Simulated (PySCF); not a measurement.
# C3H4NO3S: results and run times by method

C3H4NO3S (SMILES [H]N=C(C=C)S(=O)(=O)[O-]) has 12 atoms, and is taken here with a charge of −1 and with spin multiplicity 1. An NMR calculation at the PBE0/pcSseg-1 level (163 basis functions) finished in 43 s in PySCF, on 1 thread of an Arm Neoverse N1.

Neighbour distances include: S–O 1.49 to 1.54 Å, C–S 1.61 Å, C–N 1.30 Å, C–C 1.29 to 1.47 Å. TDDFT calculation with polarisability and fields on a grid, run with PySCF 2.14.0 (with in-house routines). Settings: def2-SVPD (208 functions); density fitting. ωB97X-D (5 singlets and 2 triplets) took 70 s on 1 thread of an Arm Neoverse N1. Result: lowest singlet excitation 4.11 eV, HOMO–LUMO gap 8.75 eV.

The geometry is the same as above. NMR calculation with field gradients and fields on a grid, computed with PySCF 2.14.0 (with in-house routines). Settings: pcSseg-1 (163 functions); density fitting. PBE0 took 43 s on 1 thread of an Arm Neoverse N1. Result: mean C shielding 28.6 ppm, mean H shielding 22.11 ppm, HOMO–LUMO gap 5.01 eV.

Times are wall-clock times, each measured once on a host shared with other jobs, which makes it rough. The results hold for the settings shown, and need not be converged.
